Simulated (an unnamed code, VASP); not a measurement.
# What r²SCAN cost for MgCd2

The system is a crystal of composition MgCd2. A relaxation of cell and atoms at the r²SCAN+rVV10 level (6 atoms, 4×4×4 k mesh) took 40 min in VASP, with 1 MPI rank on an AMD EPYC (Zen 5).

Starting cell: 6 atoms, space group P4_2/mnm, edges of 5.785, 5.785 and 5.123 Å, angles of 90°, 28.57 Å³ per atom. Relaxation of cell and atoms, computed with VASP 6.6.1. Settings: plane waves to 660 eV with PAW (Cd, Mg); a 4×4×4 k mesh; no spin polarisation. r²SCAN+rVV10 took 40 min with 1 MPI rank on an AMD EPYC (Zen 5). Result: relaxed volume 28.82 Å³/atom, no gap.

The time of r²SCAN+rVV10 includes a first relaxation with PBE, which took 7.3 min.

Starting cell: 6 atoms, space group P1, edges of 5.816, 5.737 and 5.199 Å, angles of 89.4°, 89.5° and 90.9°, 28.91 Å³ per atom. Relaxation of cell and atoms, run with the unnamed code. Settings: plane waves to 420 eV with PAW; a 4×4×4 k mesh; no spin polarisation; PBEsol. Result: relaxed volume 20.66 Å³/atom, no gap.

Each step of the r²SCAN+rVV10 run was launched with `mpirun -np 1 vasp_std > vasp.out`.

Each time is the wall time of a single run on a shared host, where other jobs can slow it. The results hold for the settings shown, and need not be converged.
